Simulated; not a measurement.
Timings for C4H4F2S: r²SCAN, CCSD(T) and more

C4H4F2S (SMILES FC1(F)CC(=S)C1) has 11 atoms, and is taken here as neutral and with spin multiplicity 1. A run at the CCSD(T)/def2-SVP level (122 basis functions) needed 34 s, on 2 threads of an Arm Neoverse V1.

Neighbour distances: C–S 1.61 Å, C–F 1.35 Å, C–C 1.53 to 1.54 Å, C–H 1.10 Å. Single points, computed with an electronic-structure code. Each run used 2 threads of an Arm Neoverse V1.

Method   Basis                       Energy (hartree)  Correlation energy (hartree)  Wall time  Notes
MP2      def2-TZVPP (284 functions)  −751.62386        −1.30455                      16 s       11 frozen orbitals
CCSD(T)  def2-SVP (122 functions)    −750.86150        −1.10164                      34 s       11 frozen orbitals

No ratio is drawn from the two times, since the runs differ in settings.

Another geometry was used too. Neighbour distances: C–S 1.60 Å, C–F 1.35 Å, C–C 1.51 to 1.54 Å, C–H 1.09 Å. Single point, run with an electronic-structure code. Settings: def2-SVP (122 functions); no search from other starts. r²SCAN-D4 took 2.9 s on 2 threads of an Arm Neoverse V1. Result: energy −752.07482 hartree.

The CCSD(T)/def2-SVP run was launched with:
    dft run input.yaml --threads 2 --pin off --max-ram 4350MiB --events-out events.jsonl --progress --plain --runs-dir runs

Each time is the wall time of a single run on a host shared with other jobs, which makes it rough. The times of the program are those of a development build of December 2026. Unless noted, its times include a search for a lower state from other starts. Results belong to these settings; their convergence is not shown here.
